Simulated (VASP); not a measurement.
# How long does B3LYP take for SmS?

The system is a crystal of composition SmS. A relaxation of cell and atoms at the B3LYP level (2 atoms, 4×4×4 k mesh) took 2.2 h in VASP, with 1 MPI rank on an AMD EPYC (Zen 5).

Starting cell: 2 atoms, space group Fm-3m, edges of 4.158 Å, angles of 60°, 25.41 Å³ per atom. Relaxations of cell and atoms, run with VASP 6.6.1. Further output: populations. Settings: spin-polarised.
- revPBE-D4 (plane waves to 600 eV with PAW (S, Sm); 8×8×8 mesh): 4.0 min with 1 MPI rank on an Intel Xeon Platinum 8559C (Emerald Rapids); relaxed volume 23.64 Å³/atom, no gap, net moment 5.89 μB
- r²SCAN-D4 (plane waves to 800 eV with PAW (S, Sm); 8×8×8 mesh): 24 min with 1 MPI rank on an Intel Xeon Platinum 8488C (Sapphire Rapids); relaxed volume 24.47 Å³/atom, no gap, net moment 5.88 μB
- B3LYP (plane waves to 600 eV with PAW (S, Sm); 4×4×4 mesh): 2.2 h with 1 MPI rank on an AMD EPYC (Zen 5); relaxed volume 27.51 Å³/atom, no gap, net moment 6.00 μB
- HSE06 (plane waves to 600 eV with PAW (S, Sm); 4×4×4 mesh): 46 min with 4 MPI ranks on an Intel Xeon Platinum 8559C (Emerald Rapids); relaxed volume 26.34 Å³/atom, no gap, net moment 6.00 μB
- PBE0 (plane waves to 600 eV with PAW (S, Sm); 4×4×4 mesh): 30 min with 4 MPI ranks on an Intel Xeon Platinum 8488C (Sapphire Rapids); relaxed volume 26.25 Å³/atom, no gap, net moment 6.00 μB

No ratio to revPBE-D4 is drawn for the higher levels, since the runs differ in hardware and settings. The times of r²SCAN-D4, B3LYP, HSE06 and PBE0 include a first relaxation with PBE, which took 6.1 min, 3.2 min, 5.2 min and 3.8 min.

Each step of the B3LYP run was launched with `mpirun -np 1 vasp_std > vasp.out`.

Times are wall-clock times, each measured once on a host shared with other jobs, which makes it rough. The 4×4×4 mesh is coarse, and a denser one would cost more. Some runs may not have reached the lowest state. Results belong to these settings; their convergence is not shown here.
